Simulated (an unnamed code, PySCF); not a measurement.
# Timings for C5H7: r²SCAN and more

C5H7 (SMILES [CH2]C1=CCC1) has 12 atoms, and is taken here as neutral and with spin multiplicity 2.

Neighbour distances: C–C 1.36 to 1.55 Å, C–H 1.07 to 1.09 Å. Single points, computed with the unnamed code. Settings: unrestricted. Each run used 2 threads of an AMD EPYC 7R43 (Zen 3).

| Method | Basis | Energy (hartree) | Wall time | Notes |
| --- | --- | --- | --- | --- |
| r²SCAN-D4 | def2-SVP (105 functions) | −194.38673 | 6.0 s | no search from other starts |
| HF | STO-3G (32 functions) | −191.02194 | 0.49 s |  |

No ratio is drawn from the two times, since the runs differ in settings. ⟨S²⟩ of the unrestricted determinant reaches 1.05, against 0.75 for a pure spin state.

Another geometry was used too. Neighbour distances: C–C 1.38 to 1.56 Å, C–H 1.09 to 1.10 Å. Single point, computed with PySCF 2.14.0 (with in-house routines). Settings: def2-TZVP (197 functions); unrestricted; density fitting; M06-2X. Result: energy −194.61705 hartree, dipole 0.40 D.

The r²SCAN-D4/def2-SVP run was launched with `dft run input.yaml --threads 2 --pin off --max-ram 4350MiB --events-out events.jsonl --progress --plain --runs-dir runs`.

Times are wall-clock times, each measured once on a shared host, where other jobs can slow it. The unnamed code was a development build of December 2026, and later builds may differ in speed. Unless noted, its times include a search for a lower state from other starts. The results hold for the settings shown, and need not be converged.
